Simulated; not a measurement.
Timings for C3H10BFO: r²SCAN, CCSD(T) and more

C3H10BFO (SMILES [BH3-][O+](C)C(C)F) has 16 atoms, and is taken here as neutral and with spin multiplicity 1. A run at the CCSD(T)/def2-SVP level (134 basis functions) needed 22 s, on 4 threads of an Arm Neoverse V2. Every run below took under a minute.

Neighbour distances include: C–F 1.35 Å, C–O 1.43 to 1.44 Å, B–O 1.67 Å, C–C 1.50 Å. Single points, computed with an electronic-structure code. Hardware for each run: 4 threads of an Arm Neoverse V2.

Method   Basis                       Energy (hartree)  Correlation energy (hartree)  Wall time  Notes
MP2      def2-TZVPP (326 functions)  −319.64177        −1.14386                      6.9 s      6 frozen orbitals
CCSD(T)  def2-SVP (134 functions)    −319.12462        −1.00044                      22 s       6 frozen orbitals

No ratio is drawn from the two times, since the runs differ in settings.

Another geometry was used too. Neighbour distances include: C–F 1.36 Å, C–O 1.41 Å, B–O 1.69 Å, C–C 1.52 Å. Single point, computed with an electronic-structure code. Settings: def2-SVP (134 functions); no search from other starts. r²SCAN-D4 took 1.7 s on 4 threads of an Arm Neoverse V2. Result: energy −319.79293 hartree.

The CCSD(T)/def2-SVP run was launched with:
    dft run input.yaml --threads 4 --pin off --max-ram 7830MiB --events-out events.jsonl --progress --plain --runs-dir runs

Times are wall-clock times, each measured once on a shared host, where other jobs can slow it. The program was a development build of December 2026, and later builds may differ in speed. Unless noted, its times include a search for a lower state from other starts. The results hold for the settings shown, and need not be converged.
